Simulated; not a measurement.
# What HF and B3LYP cost for C7H8

C7H8 (SMILES C1=CC2C=CC1C2) has 15 atoms, and is taken here as neutral and with spin multiplicity 3, which need not be its ground state. A run at the B3LYP/6-31G* level (121 basis functions) took 64 s, on 1 thread of an Arm Neoverse V1. Every run below took under five minutes.

Neighbour distances: C–C 1.33 to 1.55 Å, C–H 1.08 to 1.09 Å. Single points, computed with an electronic-structure code. Settings: unrestricted. Each run used 1 thread of an Arm Neoverse V1.
- HF (3-21G, 79 functions): 13 s; energy −268.04574 hartree
- B3LYP (6-31G*, 121 functions): 64 s; energy −271.33742 hartree

No ratio is drawn from the two times, since the runs differ in settings.

The B3LYP/6-31G* run was launched with `dft run input.yaml --threads 1 --pin off --max-ram 3480MiB --events-out events.jsonl --progress --plain --runs-dir runs`.

Each time is the wall time of a single run on a shared host, where other jobs can slow it. The program was a development build of December 2026, and later builds may differ in speed. Unless noted, its times include a search for a lower state from other starts. Results belong to these settings; their convergence is not shown here.
